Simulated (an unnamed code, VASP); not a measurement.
# How long does HSE06 take for Zn6Ga6As6Se6?

The system is an interface cell of composition Zn6Ga6As6Se6. A run at the HSE06 level (24 atoms, 4×3×1 k mesh) finished in 32 s in the unnamed code, on one NVIDIA GB300 GPU and 8 threads of an Arm Neoverse V2.

Cell: 24 atoms, edges of 4.002, 5.660 and 23.940 Å, angles of 90°. Single point with forces, populations and analysis of states, computed with the unnamed code. Settings: plane waves to 420 eV with PAW; a 4×3×1 k mesh; no spin polarisation. HSE06 took 32 s on one NVIDIA GB300 GPU and 8 threads of an Arm Neoverse V2. Result: gap 1.52 eV, largest force 0.159 eV/Å.

The cell is the same as above. Single point with forces and stress, run with VASP 6.6.1. Settings: plane waves to 400 eV with PAW (As, Ga_d, Se, Zn); a 6×4×1 k mesh; no spin polarisation. PBEsol result: gap 0.51 eV, largest force 0.010 eV/Å.

The HSE06 run was launched with `dft run in.yaml --threads 8 --pin off --max-ram 118750MiB --runs-dir r --events-out ev --progress --plain --backend cuda --devices 0,`.

Each time is the wall time of a single run on a host shared with other jobs, which makes it rough. Other jobs may have used the GPU too. The unnamed code was a development build of December 2026, and later builds may differ in speed. Gaps lie between the cell's highest filled and lowest empty level on the k mesh. Results belong to these settings; their convergence is not shown here.
